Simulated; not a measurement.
# Na5Li at 9 levels of theory: results, times and hardware

Na5Li has 6 atoms, and is taken here with a charge of +1 and with spin multiplicity 2. A run at the CCSD(T)/def2-SVP level (84 basis functions) took 26 s, on 4 threads of an Arm Neoverse V1, building on an earlier run.

Neighbour distances: Na–Na 3.55 to 3.99 Å, Na–Li 2.97 to 3.39 Å. Single points, run with an electronic-structure code. Settings: unrestricted; no search from other starts. Each run used 4 threads of an Arm Neoverse V1.

| Method | Basis | Energy (hartree) | Correlation energy (hartree) | Wall time | Notes |
| --- | --- | --- | --- | --- | --- |
| LDA | def2-TZVP (174 functions) | −814.48503 | – | 1.9 s | started from an earlier run |
| PBE | def2-TZVP (174 functions) | −818.25414 | – | 4.6 s | started from an earlier run; also forces |
| r²SCAN | def2-TZVP (174 functions) | −818.68582 | – | 26 s | started from an earlier run |
| HF | STO-3G (50 functions) | −806.44906 | – | 0.25 s |  |
| BHLYP | def2-TZVP (174 functions) | −818.79493 | – | 8.5 s | started from an earlier run |
| PBE0 | def2-TZVP (174 functions) | −818.32869 | – | 9.0 s | started from an earlier run |
| ωB97M-V | def2-TZVP (174 functions) | −818.74250 | – | 22 s | started from an earlier run |
| MP2 | def2-TZVP (174 functions) | −817.49806 | −0.89388 | 6.0 s | 5 frozen orbitals; started from an earlier run |
| CCSD(T) | def2-SVP (84 functions) | −816.38223 | −0.07809 | 26 s | 5 frozen orbitals; started from an earlier run |

No ratio to PBE/def2-TZVP is drawn for the higher levels, since the runs differ in settings. ⟨S²⟩ of the unrestricted determinant reaches 1.35, against 0.75 for a pure spin state.

The CCSD(T)/def2-SVP run was launched with `dft run in.yaml --threads 4 --pin off --events-out ev --progress --plain --max-ram 4787MiB`.

Times are wall-clock times, each measured once on a shared host, where other jobs can slow it. The program was a development build of December 2026, and later builds may differ in speed. The results hold for the settings shown, and need not be converged.
